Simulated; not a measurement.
# Timings for C6H4ClNS: r²SCAN, CCSD(T) and more

C6H4ClNS (SMILES Clc1cc2[nH]ccc2s1) has 13 atoms, and is taken here as neutral and with spin multiplicity 1. A run at the CCSD(T)/def2-SVP level (154 basis functions) took 48 s, on 4 threads of an Arm Neoverse V1. Every run below took under a minute.

Neighbour distances include: C–Cl 1.72 Å, C–S 1.74 to 1.77 Å, C–N 1.38 to 1.39 Å, C–C 1.38 to 1.43 Å. Single points, computed with an electronic-structure code. Each one ran with 4 threads of an Arm Neoverse V1.

| Method | Basis | Energy (hartree) | Correlation energy (hartree) | Wall time | Notes |
| --- | --- | --- | --- | --- | --- |
| MP2 | def2-TZVPP (357 functions) | −1142.61083 | −1.51243 | 15 s | 17 frozen orbitals |
| CCSD(T) | def2-SVP (154 functions) | −1141.79577 | −1.30943 | 48 s | 17 frozen orbitals |

No cost ratio is given, since the runs differ in settings.

Another geometry was used too. Neighbour distances include: C–Cl 1.71 Å, C–S 1.73 to 1.75 Å, C–N 1.36 to 1.37 Å, C–C 1.36 to 1.41 Å. Single point, run with an electronic-structure code. Settings: def2-SVP (154 functions); no search from other starts. r²SCAN-D4 took 2.5 s on 4 threads of an Arm Neoverse V1. Result: energy −1143.48157 hartree.

The CCSD(T)/def2-SVP run was launched with `dft run input.yaml --threads 4 --pin off --max-ram 7830MiB --events-out events.jsonl --progress --plain --runs-dir runs`.

Each time is the wall time of a single run on a shared host, where other jobs can slow it. The program was a development build of December 2026, and later builds may differ in speed. Unless noted, its times include a search for a lower state from other starts. The results hold for the settings shown, and need not be converged.
